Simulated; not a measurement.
# Timings for H2Te3: PBE, PBE0 and more

H2Te3 has 5 atoms, and is taken here with a charge of +1 and with spin multiplicity 2. A run at the PBE0-D4/def2-TZVP level (162 basis functions) needed 1.8 s, on 4 threads of an AMD EPYC 9B45 (Zen 5), building on an earlier run. Every run below took under ten seconds.

Neighbour distances: Te–Te 2.72 Å, Te–H 1.67 Å. Single points, computed with an electronic-structure code. Settings: def2-TZVP (162 functions); unrestricted; no search from other starts; core potential; started from an earlier run. Hardware for each run: 4 threads of an AMD EPYC 9B45 (Zen 5).

| Method | Energy (hartree) | Wall time |
| --- | --- | --- |
| PBE-D4 | −805.02190 | 1.3 s |
| r²SCAN-D4 | −805.34381 | 2.8 s |
| PBE0-D4 | −805.06264 | 1.8 s |

No ratio to PBE-D4 is drawn for r²SCAN-D4 or PBE0-D4, because of a start from an earlier run.

The PBE0-D4 run was launched with `dft run in.yaml --threads 4 --pin off --events-out ev --progress --plain --max-ram 3916MiB`.

Times are wall-clock times, each measured once on a shared host, where other jobs can slow it. The program was a development build of December 2026, and later builds may differ in speed. The results hold for the settings shown, and need not be converged.
